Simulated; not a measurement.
# BGeSiF at 2 levels of theory: results, times and hardware

BGeSiF has 4 atoms, and is taken here as neutral and with spin multiplicity 1. A run at the r²SCAN-D4/def2-SVP level (78 basis functions) finished in 9.1 s, on 1 thread of an Intel Xeon at 2.5 GHz (Skylake/Cascade Lake). Every run below took under ten seconds.

Neighbour distances: Ge–F 1.94 Å, B–Ge 2.00 Å, B–Si 1.83 Å. Single points, computed with an electronic-structure code. Each run used 1 thread of an Intel Xeon at 2.5 GHz (Skylake/Cascade Lake).

| Method | Basis | Energy (hartree) | HOMO–LUMO gap (eV) | Wall time | Notes |
| --- | --- | --- | --- | --- | --- |
| r²SCAN-D4 | def2-SVP (78 functions) | −2490.49473 | 0.34 | 9.1 s | no search from other starts |
| HF | STO-3G (37 functions) | −2459.49965 | – | 3.3 s |  |

No cost ratio is given, since the runs differ in settings. A busy host probably lengthened the runs of r²SCAN-D4/def2-SVP and HF/STO-3G.

The r²SCAN-D4/def2-SVP run was launched with `dft run input.yaml --threads 1 --pin off --max-ram 2610MiB --events-out events.jsonl --progress --plain --runs-dir runs`.

Times are wall-clock times, each measured once on a host shared with other jobs, which makes it rough. The program was a development build of December 2026, and later builds may differ in speed. Unless noted, its times include a search for a lower state from other starts. Results belong to these settings; their convergence is not shown here.
